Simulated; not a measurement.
# How long does CCSD(T) take for CH6BSi?

CH6BSi has 9 atoms, and is taken here with a charge of +1 and with spin multiplicity 1. A run at the CCSD(T)/def2-TZVPP level (188 basis functions) needed 20 s, on 2 threads of an Arm Neoverse V2. Every run below took under a minute.

Neighbour distances include: Si–C 2.33 Å, B–Si 1.93 Å, B–C 1.57 Å, Si–H 1.48 Å. Single points, run with an electronic-structure code. Settings: def2-TZVPP (188 functions). Each run used 2 threads of an Arm Neoverse V2.
- PBE-D4: 1.6 s; energy −355.48677 hartree
- r²SCAN-D4: 2.9 s; energy −355.66739 hartree
- B3LYP-D4: 2.0 s; energy −355.77944 hartree
- PBE0-D4: 2.0 s; energy −355.53122 hartree, HOMO–LUMO gap 6.01 eV
- ωB97M-V: 6.5 s; energy −355.67000 hartree
- CCSD(T) (7 frozen orbitals): 20 s; energy −355.12731 hartree, correlation energy −0.43932 hartree

With matching settings and hardware, r²SCAN-D4 took about 1.8 times as long as PBE-D4, ωB97M-V about 4.2 times and CCSD(T) about 13 times.

The CCSD(T) run was launched with `dft run in.yaml --threads 2 --pin off --events-out ev --progress --plain --max-ram 4352MiB`.

Times are wall-clock times, each measured once on a shared host, where other jobs can slow it. The program was a development build of December 2026, and later builds may differ in speed. Unless noted, its times include a search for a lower state from other starts. The results hold for the settings shown, and need not be converged.
